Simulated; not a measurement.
# What BLYP and CCSD(T) cost for C2H7InOS

C2H7InOS (SMILES C[O][In]([CH3])[SH]) has 12 atoms, and is taken here as neutral and with spin multiplicity 1. A run at the CCSD(T)/def2-TZVPP level (283 basis functions) finished in 7.5 s, on one NVIDIA H100 GPU and 2 threads of an AMD EPYC 7R13 (Zen 3). Every run below took under ten seconds.

Neighbour distances include: In–S 2.37 Å, In–O 1.99 Å, In–C 2.13 Å, C–O 1.40 Å. Single points, computed with an electronic-structure code. Settings: core potential. Each one ran with one NVIDIA H100 GPU and 2 threads of an AMD EPYC 7R13 (Zen 3).

| Method | Basis | Energy (hartree) | Correlation energy (hartree) | HOMO–LUMO gap (eV) | Dipole (D) | Wall time | Notes |
| --- | --- | --- | --- | --- | --- | --- | --- |
| BLYP-D4 | def2-TZVPP (283 functions) | −744.00076 | – | 3.90 | – | 2.8 s |  |
| revPBE-D4 | def2-TZVPP (283 functions) | −744.04129 | – | 4.02 | – | 3.4 s |  |
| B97M-V | def2-TZVPP (283 functions) | −743.96817 | – | 4.46 | – | 7.0 s |  |
| r²SCAN-D4 | def2-TZVPP (283 functions) | −744.04884 | – | 4.52 | 2.61 | 5.5 s | also forces |
| HSE06-D4 | def2-TZVPP (283 functions) | −743.75889 | – | 5.47 | – | 5.5 s |  |
| PBE0-D4 | def2-TZVPP (283 functions) | −743.77649 | – | 6.24 | – | 4.6 s |  |
| r²SCAN0-D4 | def2-TZVPP (283 functions) | −743.99047 | – | 6.60 | – | 3.6 s |  |
| PBE-QIDH | def2-TZVPP (283 functions) | −743.45978 | – | – | – | 5.5 s | 12 frozen orbitals |
| MP2 | def2-QZVPP (533 functions) | −742.85459 | −1.30821 | – | – | 5.5 s | 12 frozen orbitals |
| RPA@PBE | def2-TZVPP (283 functions) | −743.13619 | −1.68212 | – | – | 4.2 s | 12 frozen orbitals |
| CCSD(T) | def2-TZVPP (283 functions) | −742.66669 | −1.14068 | – | – | 7.5 s | 12 frozen orbitals |

No ratio to BLYP-D4/def2-TZVPP is drawn for the higher levels, because of different settings or a GPU on a shared host.

The CCSD(T)/def2-TZVPP run was launched with `dft run in.yaml --threads 2 --pin off --events-out ev --progress --plain --max-ram 32768MiB --backend cuda --devices 0, --max-vram 18GiB`.

Each time is the wall time of a single run on a host shared with other jobs, which makes it rough. Other jobs may have used the GPU too. The program was a development build of December 2026, and later builds may differ in speed. Unless noted, its times include a search for a lower state from other starts. Results belong to these settings; their convergence is not shown here.
